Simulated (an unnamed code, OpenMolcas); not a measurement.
# What PBE and CCSD(T) cost for AlPNH4OF

AlPNH4OF has 9 atoms, and is taken here with a charge of +1 and with spin multiplicity 2. A run at the CCSD(T)/def2-SVP level (98 basis functions) finished in 3.1 min in the unnamed code, on 1 thread of an Arm Neoverse V1.

Neighbour distances include: Al–P 2.33 Å, P–O 1.68 Å, Al–F 1.65 Å, Al–N 1.75 Å. Single points, run with the unnamed code. Settings: def2-SVP (98 functions); unrestricted. Hardware for each run: 1 thread of an Arm Neoverse V1.

| Method | Energy (hartree) | Correlation energy (hartree) | Wall time | Notes |
| --- | --- | --- | --- | --- |
| PBE | −814.91022 | – | 26 s |  |
| SVWN5 | −811.50789 | – | 13 s |  |
| r²SCAN | −815.28278 | – | 62 s |  |
| HF | −813.18993 | – | 8.7 s |  |
| B3LYP | −815.47697 | – | 39 s |  |
| PBE0 | −814.95436 | – | 28 s |  |
| ωB97M-V | −815.32479 | – | 4.8 min |  |
| PBE-QIDH | −814.67215 | – | 41 s | 13 frozen orbitals |
| MP2 | −813.88935 | −0.69941 | 9.0 s | 13 frozen orbitals |
| RPA@PBE | −814.25624 | −1.14441 | 38 s | 13 frozen orbitals |
| CCSD(T) | −813.94295 | −0.75301 | 3.1 min | 13 frozen orbitals |

No ratio to PBE is drawn for the higher levels, because of different settings or searches for a lower state. MP2 gives 93 % of the correlation energy of CCSD(T).

The geometry is the same as above. Single points, run with OpenMolcas 26.06. Settings: def2-SVP (98 functions); unrestricted. Each run used 1 thread of an Intel Xeon Platinum 8259CL (Cascade Lake).

| Method | Energy (hartree) |
| --- | --- |
| BLYP | −815.40931 |
| r²SCAN | −815.28279 |
| HF | −813.18993 |
| B3LYP | −815.47697 |

The CCSD(T) run was launched with `dft run input.yaml --threads 1 --pin off --max-ram 3480MiB --events-out events.jsonl --progress --plain --runs-dir runs`.

Each time is the wall time of a single run on a shared host, where other jobs can slow it. The unnamed code was a development build of December 2026, and later builds may differ in speed. Unless noted, its times include a search for a lower state from other starts. The results hold for the settings shown, and need not be converged.
